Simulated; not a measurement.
# The cost of calculations on Hg3Se2S

The system is a crystal of composition Hg3Se2S. A relaxation of cell and atoms at the r²SCAN level (12 atoms, 8×4×6 k mesh) took 12 min, on 8 threads of an Arm Neoverse N1.

Starting cell: 12 atoms, space group Imm2, edges of 4.264, 12.792 and 6.030 Å, angles of 90°, 27.41 Å³ per atom. Relaxations of cell and atoms, run with an electronic-structure code. Settings: an 8×4×6 k mesh; no spin polarisation. Each one ran with 8 threads of an Arm Neoverse N1.
- PBEsol (plane waves to 420 eV with PAW): 7.6 min; relaxed volume 27.63 Å³/atom, gap 0.02 eV
- r²SCAN (plane waves to 500 eV with PAW): 12 min; relaxed volume 28.33 Å³/atom, gap 0.02 eV

No ratio is drawn from the two times, since the runs differ in settings.

The r²SCAN run was launched with `dft run input.yaml --threads 8 --pin off --max-ram 16384MiB --backend cpu --events-out ev --progress --plain --runs-dir out`.

Each time is the wall time of a single run on a shared host, where other jobs can slow it. The times of the program are those of a development build of December 2026. Gaps are read on the k mesh, which can miss the band edges. The results hold for the settings shown, and need not be converged.
